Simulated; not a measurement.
Timings for C3H3BrClF: r²SCAN, CCSD(T) and more

C3H3BrClF (SMILES FCC(Cl)=CBr) has 9 atoms, and is taken here as neutral and with spin multiplicity 1. A run at the CCSD(T)/def2-SVP level (121 basis functions) finished in 26 s, on 2 threads of an Intel Xeon at 2.7 GHz. Every run below took under a minute.

Neighbour distances include: C–Br 1.89 Å, C–Cl 1.75 Å, C–F 1.38 Å, C–C 1.35 to 1.50 Å. Single points, computed with an electronic-structure code. Hardware for each run: 2 threads of an Intel Xeon at 2.7 GHz.

Method   Basis                       Energy (hartree)  Correlation energy (hartree)  Wall time  Notes
MP2      def2-TZVPP (256 functions)  −3247.96268       −1.20063                      14 s       18 frozen orbitals
CCSD(T)  def2-SVP (121 functions)    −3247.04769       −1.01665                      26 s       18 frozen orbitals

No ratio is drawn from the two times, since the runs differ in settings.

Another geometry was used too. Neighbour distances include: C–Br 1.88 Å, C–Cl 1.73 Å, C–F 1.37 Å, C–C 1.33 to 1.50 Å. Single point, computed with an electronic-structure code. Settings: def2-SVP (121 functions); no search from other starts. r²SCAN-D4 took 2.3 s on 2 threads of an Intel Xeon at 2.7 GHz. Result: energy −3249.51824 hartree.

The CCSD(T)/def2-SVP run was launched with:
    dft run input.yaml --threads 2 --pin off --max-ram 4350MiB --events-out events.jsonl --progress --plain --runs-dir runs

Each time is the wall time of a single run on a host shared with other jobs, which makes it rough. The program was a development build of December 2026, and later builds may differ in speed. Unless noted, its times include a search for a lower state from other starts. The results hold for the settings shown, and need not be converged.
